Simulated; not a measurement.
# How long does CCSD(T) take for C6H17NSi?

C6H17NSi (SMILES CC[Si](N)(CC)CC) has 25 atoms, and is taken here as neutral and with spin multiplicity 1. A run at the CCSD(T)/def2-TZVPP level (497 basis functions) needed 31 s, on one NVIDIA H100 GPU and 4 threads of an AMD EPYC 7R13 (Zen 3). Every run below took under a minute.

Neighbour distances include: Si–N 1.73 Å, Si–C 1.88 Å, C–C 1.53 Å, N–H 1.01 Å. Single points, run with an electronic-structure code. Hardware for each run: one NVIDIA H100 GPU and 4 threads of an AMD EPYC 7R13 (Zen 3).

| Method | Basis | Energy (hartree) | Correlation energy (hartree) | HOMO–LUMO gap (eV) | Dipole (D) | Wall time | Notes |
| --- | --- | --- | --- | --- | --- | --- | --- |
| LDA | def2-TZVPP (497 functions) | −579.40726 | – | 5.42 | – | 3.3 s |  |
| revPBE-D4 | def2-TZVPP (497 functions) | −583.20766 | – | 5.50 | – | 3.6 s |  |
| B97M-V | def2-TZVPP (497 functions) | −583.23360 | – | 5.96 | – | 3.7 s |  |
| r²SCAN-D4 | def2-TZVPP (497 functions) | −583.10238 | – | 6.40 | 0.77 | 3.8 s | also forces |
| HSE06-D4 | def2-TZVPP (497 functions) | −582.81357 | – | 6.83 | – | 2.8 s |  |
| PBE0-D4 | def2-TZVPP (497 functions) | −582.84016 | – | 7.60 | – | 2.4 s |  |
| r²SCAN0-D4 | def2-TZVPP (497 functions) | −583.07859 | – | 8.23 | – | 2.8 s |  |
| PBE-QIDH | def2-TZVPP (497 functions) | −582.70381 | – | – | – | 3.7 s | 12 frozen orbitals |
| MP2 | def2-QZVPP (979 functions) | −582.19235 | −1.49806 | – | – | 7.5 s | 12 frozen orbitals |
| RPA@PBE | def2-TZVPP (497 functions) | −582.96894 | −2.37711 | – | – | 3.6 s | 12 frozen orbitals |
| CCSD(T) | def2-TZVPP (497 functions) | −582.22585 | −1.55467 | – | – | 31 s | 12 frozen orbitals |

No ratio to LDA/def2-TZVPP is drawn for the higher levels, because of different settings or a GPU on a shared host.

The CCSD(T)/def2-TZVPP run was launched with `dft run in.yaml --threads 4 --pin off --events-out ev --progress --plain --max-ram 46080MiB --backend cuda --devices 0, --max-vram 37GiB`.

Times are wall-clock times, each measured once on a host shared with other jobs, which makes it rough. Other jobs may have used the GPU too. The times of the program are those of a development build of December 2026. Unless noted, its times include a search for a lower state from other starts. Results belong to these settings; their convergence is not shown here.
